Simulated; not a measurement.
# Timings for CHBFNO: BLYP, CCSD(T) and more

CHBFNO (SMILES O=C=NBF) has 6 atoms, and is taken here as neutral and with spin multiplicity 1. A run at the CCSD(T)/def2-QZVPP level (315 basis functions) needed 9.0 s, on one NVIDIA H100 GPU and 2 threads of an AMD EPYC 7R13 (Zen 3). Every run below took under ten seconds.

Neighbour distances include: C–O 1.16 Å, B–F 1.32 Å, C–N 1.20 Å, B–N 1.42 Å. Single points, run with an electronic-structure code.

| Method | Basis | Energy (hartree) | Correlation energy (hartree) | HOMO–LUMO gap (eV) | Wall time | Hardware | Notes |
| --- | --- | --- | --- | --- | --- | --- | --- |
| BLYP-D4 | def2-TZVPP (169 functions) | −293.56553 | – | 5.59 | 2.1 s | 2 threads, AMD EPYC 7R13 (Zen 3) |  |
| revPBE-D4 | def2-TZVPP (169 functions) | −293.52208 | – | 5.62 | 1.9 s | 2 threads, AMD EPYC 7R13 (Zen 3) |  |
| B97M-V | def2-TZVPP (169 functions) | −293.54475 | – | 6.32 | 6.5 s | 2 threads, AMD EPYC 7R13 (Zen 3) |  |
| r²SCAN-D4 | def2-TZVPP (169 functions) | −293.45671 | – | – | 2.9 s | 4 threads, Arm Neoverse N1 |  |
| CAM-B3LYP-D4 | def2-TZVPP (169 functions) | −293.49785 | – | 10.49 | 3.2 s | 2 threads, AMD EPYC 7R13 (Zen 3) |  |
| HSE06-D4 | def2-TZVPP (169 functions) | −293.26796 | – | 7.21 | 3.0 s | 2 threads, AMD EPYC 7R13 (Zen 3) |  |
| PBE0-D4 | def2-TZVPP (169 functions) | −293.28143 | – | 7.99 | 2.6 s | 2 threads, AMD EPYC 7R13 (Zen 3) |  |
| B2PLYP | def2-TZVPP (169 functions) | −293.40774 | – | – | 5.0 s | 2 threads, AMD EPYC 7R13 (Zen 3) | 5 frozen orbitals |
| RPA@PBE | def2-TZVPP (169 functions) | −293.43583 | −1.37703 | – | 4.0 s | 2 threads, AMD EPYC 7R13 (Zen 3) | 5 frozen orbitals |
| CCSD(T) | def2-TZVPP (169 functions) | −293.06251 | −0.94391 | – | 3.5 s | 1 × NVIDIA H100 + 2 threads, AMD EPYC 7R13 (Zen 3) | 5 frozen orbitals |
| CCSD(T) | def2-QZVPP (315 functions) | −293.14279 | −1.01143 | – | 9.0 s | 1 × NVIDIA H100 + 2 threads, AMD EPYC 7R13 (Zen 3) | 5 frozen orbitals |

No ratio to BLYP-D4/def2-TZVPP is drawn for the higher levels, because of different hardware or settings or possibly different loads on the hosts. A busy host probably lengthened several of these runs.

The CCSD(T)/def2-QZVPP run was launched with `dft run in.yaml --threads 2 --pin off --events-out ev --progress --plain --max-ram 22528MiB --backend cuda --devices 0, --max-vram 18GiB`.

Each time is the wall time of a single run on a shared host, where other jobs can slow it. Other jobs may have used the GPU too. The program was a development build of December 2026, and later builds may differ in speed. Unless noted, its times include a search for a lower state from other starts. The results hold for the settings shown, and need not be converged.
